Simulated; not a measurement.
# Ga2SbN at 2 levels of theory: results, times and hardware

The system is a crystal of composition Ga2SbN. A run at the r²SCAN level (8 atoms, 8×8×4 k mesh) needed 54 s, on 4 threads of an Arm Neoverse V1. Every run below took under five minutes.

Cell: 8 atoms, space group Cm, edges of 6.387, 6.387 and 6.709 Å, angles of 99.5°, 99.5° and 33.5°, 18.59 Å³ per atom. Single points with forces, stress and bands on a path, computed with an electronic-structure code. Settings: an 8×8×4 k mesh; no spin polarisation. Each run used 4 threads of an Arm Neoverse V1.
- PBE (plane waves to 420 eV with PAW): 35 s; no gap, pressure 3.0 GPa, largest force 0.142 eV/Å
- r²SCAN (plane waves to 500 eV with PAW; also fields on a grid): 54 s; no gap, pressure −0.1 GPa, largest force 0.147 eV/Å

No ratio is drawn from the two times, since the runs differ in settings.

Starting cell: 8 atoms, space group Cm, edges of 6.440, 6.440 and 6.821 Å, angles of 99.3°, 99.3° and 33.5°, 19.26 Å³ per atom. Relaxation of cell and atoms, computed with an electronic-structure code. Settings: plane waves to 500 eV with PAW; a 6×6×4 k mesh; no spin polarisation. r²SCAN took 2.3 min on 4 threads of an Arm Neoverse V1. Result: relaxed volume 18.59 Å³/atom, no gap.

The r²SCAN (single point) run was launched with `dft run input.yaml --threads 4 --pin off --max-ram 6451MiB --backend cpu --events-out ev --progress --plain --runs-dir out`.

Times are wall-clock times, each measured once on a shared host, where other jobs can slow it. The times of the program are those of a development build of December 2026. The results hold for the settings shown, and need not be converged.
